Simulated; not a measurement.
# Timings for C63: PBEsol and HSE06

The system is a supercell of composition C63 with a charge of +2 per cell. A run at the HSE06 level (63 atoms, 1×1×1 shifted k mesh) took 8.3 s, on one NVIDIA H100 GPU and 4 threads of an AMD EPYC 7R13 (Zen 3). Every run below took under ten seconds.

Cell: 63 atoms, edges of 7.108 Å, angles of 90°, 5.70 Å³ per atom. Single point with forces, populations, fields on a grid and analysis of states, computed with an electronic-structure code. Settings: plane waves to 420 eV with PAW; a 1×1×1 shifted k mesh; no spin polarisation; symmetry off. HSE06 took 8.3 s on one NVIDIA H100 GPU and 4 threads of an AMD EPYC 7R13 (Zen 3). Result: largest force 0.238 eV/Å.

At one k point in this cell, the results of HSE06 may be off. A busy host probably lengthened the run of HSE06.

Starting cell: 63 atoms, edges of 7.108 Å, angles of 90°, 5.70 Å³ per atom. Its atoms' positions may differ from those above. Relaxation of the atoms, run with an electronic-structure code. Further output: populations. Settings: plane waves to 420 eV with PAW; a 1×1×1 shifted k mesh; no spin polarisation; symmetry off. PBEsol took 5.5 s on one NVIDIA H100 GPU and 4 threads of an AMD EPYC 7R13 (Zen 3). Result: gap 1.48 eV.

A busy host probably lengthened the run of PBEsol.

The HSE06 run was launched with `dft run in.yaml --threads 4 --pin off --max-ram 42750MiB --runs-dir r --events-out ev --progress --plain --backend cuda --devices 0, --max-vram 37GiB`.

Each time is the wall time of a single run on a host shared with other jobs, which makes it rough. Other jobs may have used the GPU too. The program was a development build of December 2026, and later builds may differ in speed. Gaps lie between the cell's highest filled and lowest empty level on the k mesh. The 1×1×1 mesh is coarse, and a denser one would cost more. The results hold for the settings shown, and need not be converged.
